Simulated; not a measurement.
# The cost of calculations on CuSnSi2H2

CuSnSi2H2 (SMILES [SiH2+][Cu-][Si]#[Sn]) has 6 atoms, and is taken here as neutral and with spin multiplicity 2. A run at the r²SCAN-D4/def2-SVP level (103 basis functions) finished in 3.6 s, on 2 threads of an Intel Xeon 6975P-C (Granite Rapids). Every run below took under five minutes.

Neighbour distances: Sn–Si 2.40 Å, Cu–Si 2.27 to 2.28 Å, Si–H 1.49 Å. Single points, run with an electronic-structure code. Settings: unrestricted. Each run used 2 threads of an Intel Xeon 6975P-C (Granite Rapids).
- r²SCAN-D4 (def2-SVP, 103 functions; no search from other starts; core potential): 3.6 s; energy −2434.53822 hartree
- HF (STO-3G, 65 functions): 59 s; energy −8156.07609 hartree

No cost ratio is given, since the runs differ in settings. ⟨S²⟩ of the unrestricted determinant reaches 2.96, against 0.75 for a pure spin state.

The r²SCAN-D4/def2-SVP run was launched with `dft run input.yaml --threads 2 --pin off --max-ram 4350MiB --events-out events.jsonl --progress --plain --runs-dir runs`.

Each time is the wall time of a single run on a shared host, where other jobs can slow it. The program was a development build of December 2026, and later builds may differ in speed. Unless noted, its times include a search for a lower state from other starts. Results belong to these settings; their convergence is not shown here.
